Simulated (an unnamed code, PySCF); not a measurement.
# How long does MP2 take for VH3SO3?

VH3SO3 has 8 atoms, and is taken here with a charge of +1 and with spin multiplicity 2. A run at the MP2/6-31G** level (109 basis functions) finished in 40 s in PySCF, on 1 thread of an Arm Neoverse V1.

Neighbour distances: V–S 2.02 Å, V–O 1.75 Å, O–H 0.97 Å. Single points, run with the unnamed code. Settings: def2-TZVP (193 functions); unrestricted; no search from other starts; started from an earlier run. Each run used 4 threads of an Arm Neoverse V1.

| Method | Energy (hartree) |
| --- | --- |
| PBE-D4 | −1569.00255 |
| r²SCAN-D4 | −1569.44696 |
| PBE0-D4 | −1568.97937 |

No ratio to PBE-D4 is drawn for r²SCAN-D4 or PBE0-D4, because of a start from an earlier run.

Another geometry was used too. Neighbour distances: V–S 2.00 Å, V–O 1.75 to 1.76 Å, O–H 0.96 Å. Single point, computed with PySCF 2.14.0. Settings: 6-31G** (109 functions); unrestricted. MP2 (13 frozen orbitals) took 40 s on 1 thread of an Arm Neoverse V1. Result: energy −1567.34590 hartree, correlation energy −1.02101 hartree.

⟨S²⟩ of the unrestricted determinant reaches 1.55, against 0.75 for a pure spin state.

The MP2/6-31G** run was launched with `OMP_NUM_THREADS=1 python input.py`.

Times are wall-clock times, each measured once on a host shared with other jobs, which makes it rough. The results hold for the settings shown, and need not be converged.
